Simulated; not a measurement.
# Timings for CH5BN: PBE, CCSD(T) and more

CH5BN has 8 atoms, and is taken here as neutral and with spin multiplicity 2. A run at the CCSD(T)/def2-TZVPP level (163 basis functions) needed 68 s, on 2 threads of an Arm Neoverse V1. Every run below took under five minutes.

Neighbour distances include: C–N 1.45 Å, B–N 1.37 Å, N–H 1.01 Å, C–H 1.09 Å. Single points, computed with an electronic-structure code. Settings: def2-TZVPP (163 functions); unrestricted. Each run used 2 threads of an Arm Neoverse V1.
- PBE-D4: 2.3 s; energy −120.54650 hartree
- r²SCAN-D4: 4.6 s; energy −120.64009 hartree
- B3LYP-D4: 2.9 s; energy −120.73091 hartree
- PBE0-D4: 2.8 s; energy −120.56449 hartree
- ωB97M-V: 9.5 s; energy −120.64483 hartree
- CCSD(T) (3 frozen orbitals): 68 s; energy −120.44414 hartree, correlation energy −0.51720 hartree

No ratio to PBE-D4 is drawn for the higher levels, because of different settings or searches for a lower state.

The CCSD(T) run was launched with `dft run in.yaml --threads 2 --pin off --events-out ev --progress --plain --max-ram 4352MiB`.

Times are wall-clock times, each measured once on a host shared with other jobs, which makes it rough. The times of the program are those of a development build of December 2026. Unless noted, its times include a search for a lower state from other starts. Results belong to these settings; their convergence is not shown here.
